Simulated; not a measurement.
# SiNH3Cl at 3 levels of theory: results, times and hardware

SiNH3Cl (SMILES [NH2+]=[SiH]Cl) has 6 atoms, and is taken here with a charge of +1 and with spin multiplicity 1. A run at the CCSD(T)/def2-TZVPP level (157 basis functions) took 6.3 s, on 2 threads of an Intel Xeon 6975P-C (Granite Rapids).

Neighbour distances: Si–Cl 1.95 Å, Si–N 1.63 Å, Si–H 1.46 Å, N–H 1.01 Å. Single points, run with an electronic-structure code. Each run used 2 threads of an Intel Xeon 6975P-C (Granite Rapids).
- PBE0 (def2-TZVPD, 153 functions; also forces): 1.4 s; energy −805.74129 hartree, HOMO–LUMO gap 7.35 eV
- CCSD(T) (def2-TZVPP, 157 functions; 11 frozen orbitals): 6.3 s; energy −805.04009 hartree, correlation energy −0.55138 hartree

No ratio is drawn from the two times, since the runs differ in settings.

Another geometry was used too. Neighbour distances: Si–Cl 1.93 Å, Si–N 1.67 Å, Si–H 1.44 Å, N–H 1.02 Å. Single point, computed with an electronic-structure code. Settings: def2-SVP (65 functions); no search from other starts. r²SCAN-D4 took 0.46 s on 2 threads of an Intel Xeon 6975P-C (Granite Rapids). Result: energy −805.65721 hartree, HOMO–LUMO gap 5.47 eV.

The CCSD(T)/def2-TZVPP run was launched with `dft run input.yaml --threads 2 --pin off --max-ram 4350MiB --events-out events.jsonl --progress --plain --runs-dir runs`.

Each time is the wall time of a single run on a shared host, where other jobs can slow it. The program was a development build of December 2026, and later builds may differ in speed. Unless noted, its times include a search for a lower state from other starts. The results hold for the settings shown, and need not be converged.
